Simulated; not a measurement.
# What PBE0 and CCSD(T) cost for C4H10P2Si

C4H10P2Si has 17 atoms, and is taken here as neutral and with spin multiplicity 1. A run at the CCSD(T)/def2-SVP level (160 basis functions) took 37 s, on 4 threads of an Arm Neoverse V1.

Neighbour distances include: Si–P 2.28 to 2.29 Å, Si–C 1.88 to 2.32 Å, C–C 1.36 to 1.52 Å, P–H 1.44 Å. Single points, computed with an electronic-structure code. Each one ran with 4 threads of an Arm Neoverse V1.
- PBE0 (def2-SVPD, 232 functions; also forces): 9.0 s; energy −1129.65309 hartree, HOMO–LUMO gap 6.69 eV, dipole 0.96 D
- MP2 (def2-TZVPP, 390 functions; 19 frozen orbitals): 14 s; energy −1128.86134 hartree, correlation energy −1.09431 hartree
- CCSD(T) (def2-SVP, 160 functions; 19 frozen orbitals): 37 s; energy −1128.26670 hartree, correlation energy −1.00888 hartree

No ratio to PBE0/def2-SVPD is drawn for MP2/def2-TZVPP or CCSD(T)/def2-SVP, since the runs differ in settings.

The CCSD(T)/def2-SVP run was launched with `dft run input.yaml --threads 4 --pin off --max-ram 7830MiB --events-out events.jsonl --progress --plain --runs-dir runs`.

Each time is the wall time of a single run on a shared host, where other jobs can slow it. The times of the program are those of a development build of December 2026. Unless noted, its times include a search for a lower state from other starts. The results hold for the settings shown, and need not be converged.
